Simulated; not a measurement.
# How long does r²SCAN take for C2H9AlO2?

C2H9AlO2 (SMILES CC[O][AlH2-][OH2+]) has 14 atoms, and is taken here as neutral and with spin multiplicity 1. A run at the r²SCAN-D4/def2-SVP level (119 basis functions) took 1.9 s, on 2 threads of an Intel Xeon Platinum 8259CL (Cascade Lake). Every run below took under ten seconds.

Neighbour distances include: Al–O 1.66 to 1.93 Å, C–O 1.39 Å, C–C 1.53 Å, Al–H 1.55 Å. Single points, run with an electronic-structure code. Each run used 2 threads of an Intel Xeon Platinum 8259CL (Cascade Lake).
- r²SCAN-D4 (def2-SVP, 119 functions; no search from other starts): 1.9 s; energy −474.14195 hartree, HOMO–LUMO gap 5.38 eV
- HF (STO-3G, 38 functions): 0.32 s; energy −466.76915 hartree

No ratio is drawn from the two times, since the runs differ in settings.

The r²SCAN-D4/def2-SVP run was launched with `dft run input.yaml --threads 2 --pin off --max-ram 5220MiB --events-out events.jsonl --progress --plain --runs-dir runs`.

Each time is the wall time of a single run on a host shared with other jobs, which makes it rough. The program was a development build of December 2026, and later builds may differ in speed. Unless noted, its times include a search for a lower state from other starts. Results belong to these settings; their convergence is not shown here.
